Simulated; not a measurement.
# What PBE and r²SCAN cost for Zr3P

The system is a crystal of composition Zr3P. A relaxation of cell and atoms at the r²SCAN level (4 atoms, 4×4×4 k mesh) took 8.1 s, on 1 thread of a virtual AMD Turin (Zen 5). Every run below took under ten seconds.

Starting cell: 4 atoms, space group Pm-3m, edges of 4.010 Å, angles of 90°, 16.12 Å³ per atom. Relaxations of cell and atoms, run with an electronic-structure code. Settings: a 4×4×4 k mesh; no spin polarisation.
- PBE (plane waves to 420 eV with PAW): 9.8 s on 1 thread of an AMD EPYC 7R43 (Zen 3); relaxed volume 19.21 Å³/atom, no gap
- r²SCAN (plane waves to 500 eV with PAW): 8.1 s on 1 thread of a virtual AMD Turin (Zen 5); relaxed volume 19.12 Å³/atom, no gap

No cost ratio is given, since the runs differ in hardware and settings.

The r²SCAN run was launched with `dft run input.yaml --threads 1 --pin off --max-ram 3072MiB --backend cpu --events-out ev --progress --plain --runs-dir out`.

Times are wall-clock times, each measured once on a shared host, where other jobs can slow it. The times of the program are those of a development build of December 2026. The results hold for the settings shown, and need not be converged.
